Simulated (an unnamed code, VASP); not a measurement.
# Timings for BiTe: PBE, HSE06 and more

The system is a crystal of composition BiTe. A run at the HSE06 level (2 atoms, 6×6×6 k mesh) finished in 74 s in the unnamed code, on 2 threads of an Arm Neoverse V1.

Cell: 2 atoms, space group F-43m, edges of 5.123 Å, angles of 60°, 47.55 Å³ per atom. Single points with forces and stress, computed with the unnamed code. Settings: no spin polarisation. Hardware for each run: 2 threads of an Arm Neoverse V1.

| Method | Basis | k mesh | Gap (eV) | Pressure (GPa) | Wall time | Notes |
| --- | --- | --- | --- | --- | --- | --- |
| PBE | PAW, 420 eV | 8×8×8 | none | 0.0 | 3.7 s |  |
| r²SCAN | PAW, 500 eV | 8×8×8 | none | −0.6 | 9.7 s | also populations and fields on a grid |
| HSE06 | PAW, 420 eV | 6×6×6 | none | −1.1 | 74 s | also populations and fields on a grid |

No ratio to PBE is drawn for r²SCAN or HSE06, since the runs differ in settings.

The cell is the same as above. Single points, run with VASP 6.6.1. Settings: no spin polarisation. Each one ran with 1 MPI rank on an AMD EPYC (Zen 5).

| Method | Basis | k mesh | Gap (eV) | Pressure (GPa) | Notes |
| --- | --- | --- | --- | --- | --- |
| PBE | PAW (Bi_d, Te), 500 eV | 8×8×8 | none | 0.0 |  |
| r²SCAN | PAW (Bi_d, Te), 550 eV | 8×8×8 | none | −0.6 |  |
| HSE06 | PAW (Bi_d, Te), 400 eV | 6×6×6 | none | −1.3 | also fields on a grid |

Starting cell: 2 atoms, space group F-43m, edges of 4.656 Å, angles of 60°, 35.68 Å³ per atom. Relaxations of cell and atoms, run with the unnamed code. Settings: a 4×4×4 k mesh; no spin polarisation.

| Method | Basis | Relaxed volume (Å³/atom) | Gap (eV) | Wall time | Hardware |
| --- | --- | --- | --- | --- | --- |
| PBE | PAW, 420 eV | 47.73 | none | 9.4 s | 1 thread, Intel Xeon 6975P-C (Granite Rapids) |
| r²SCAN | PAW, 500 eV | 46.37 | none | 23 s | 1 thread, Arm Neoverse V2 |

No ratio is drawn from the two times, since the runs differ in hardware and settings.

The HSE06 (unnamed code) run was launched with `dft run input.yaml --threads 2 --pin off --max-ram 2662MiB --backend cpu --events-out ev --progress --plain --runs-dir out`.

Times are wall-clock times, each measured once on a shared host, where other jobs can slow it. The times of the unnamed code are those of a development build of December 2026. The results hold for the settings shown, and need not be converged.
